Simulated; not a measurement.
The cost of calculations on CH2BOSe

CH2BOSe has 6 atoms, and is taken here with a charge of +1 and with spin multiplicity 1. A run at the CCSD(T)/def2-TZVPP level (169 basis functions) took 21 s, on 2 threads of an AMD EPYC 9R45 (Zen 5). Every run below took under a minute.

Neighbour distances include: C–Se 1.83 Å, B–Se 1.95 Å, C–O 1.26 Å, B–C 1.49 Å. Single points, computed with an electronic-structure code. Settings: def2-TZVPP (169 functions). Each one ran with 2 threads of an AMD EPYC 9R45 (Zen 5).

Method     Energy (hartree)  Correlation energy (hartree)  HOMO–LUMO gap (eV)  Wall time  Notes
PBE-D4     −2540.15348       –                             –                   0.85 s
r²SCAN-D4  −2540.58498       –                             –                   1.4 s
B3LYP-D4   −2540.71282       –                             –                   1.1 s
PBE0-D4    −2540.22764       –                             5.74                1.3 s
ωB97M-V    −2540.48674       –                             –                   3.4 s
CCSD(T)    −2538.95209       −0.78210                      –                   21 s       12 frozen orbitals

With matching settings and hardware, ωB97M-V took about 2.5 times as long as r²SCAN-D4, and CCSD(T) about 15 times.

The CCSD(T) run was launched with:
    dft run in.yaml --threads 2 --pin off --events-out ev --progress --plain --max-ram 4352MiB

Each time is the wall time of a single run on a host shared with other jobs, which makes it rough. The times of the program are those of a development build of December 2026. Unless noted, its times include a search for a lower state from other starts. Results belong to these settings; their convergence is not shown here.
